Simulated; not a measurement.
What HF and r²SCAN cost for GeSbH2O2

GeSbH2O2 (SMILES [OH+]=[Sb][O][GeH]) has 6 atoms, and is taken here with a charge of +1 and with spin multiplicity 1. A run at the r²SCAN-D4/def2-SVP level (96 basis functions) needed 3.3 s, on 1 thread of an Arm Neoverse V2.

Neighbour distances: Sb–O 1.84 to 1.89 Å, Ge–O 1.80 Å, Ge–H 1.64 Å, O–H 0.97 Å. Single points, computed with an electronic-structure code. Hardware for each run: 1 thread of an Arm Neoverse V2.

Method     Basis                    Energy (hartree)  Wall time  Notes
r²SCAN-D4  def2-SVP (96 functions)  −2468.27130       3.3 s      no search from other starts; core potential
HF         STO-3G (57 functions)    −8451.76815       0.84 s

No cost ratio is given, since the runs differ in settings.

The r²SCAN-D4/def2-SVP run was launched with:
    dft run input.yaml --threads 1 --pin off --max-ram 2610MiB --events-out events.jsonl --progress --plain --runs-dir runs

Each time is the wall time of a single run on a shared host, where other jobs can slow it. The times of the program are those of a development build of December 2026. Unless noted, its times include a search for a lower state from other starts. The results hold for the settings shown, and need not be converged.
